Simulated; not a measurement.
The cost of calculations on GaGeNH4O

GaGeNH4O has 8 atoms, and is taken here as neutral and with spin multiplicity 1. A run at the r²SCAN-D4/def2-SVP level (112 basis functions) took 1.9 s, on 2 threads of an Intel Xeon Platinum 8259CL (Cascade Lake).

Neighbour distances: Ge–O 1.83 Å, Ge–N 1.81 Å, O–H 0.97 Å, N–H 1.01 Å. No bond of normal length joins Ga, GeNH3O and H, which come within 1.79 Å. Single points, run with an electronic-structure code. Hardware for each run: 2 threads of an Intel Xeon Platinum 8259CL (Cascade Lake).

Method     Basis                     Energy (hartree)  HOMO–LUMO gap (eV)  Wall time  Notes
r²SCAN-D4  def2-SVP (112 functions)  −4133.54523       2.70                1.9 s      no search from other starts
HF         STO-3G (50 functions)     −4082.39940       –                   3.0 s

No ratio is drawn from the two times, since the runs differ in settings.

The r²SCAN-D4/def2-SVP run was launched with:
    dft run input.yaml --threads 2 --pin off --max-ram 4350MiB --events-out events.jsonl --progress --plain --runs-dir runs

Each time is the wall time of a single run on a host shared with other jobs, which makes it rough. The program was a development build of December 2026, and later builds may differ in speed. Unless noted, its times include a search for a lower state from other starts. Results belong to these settings; their convergence is not shown here.
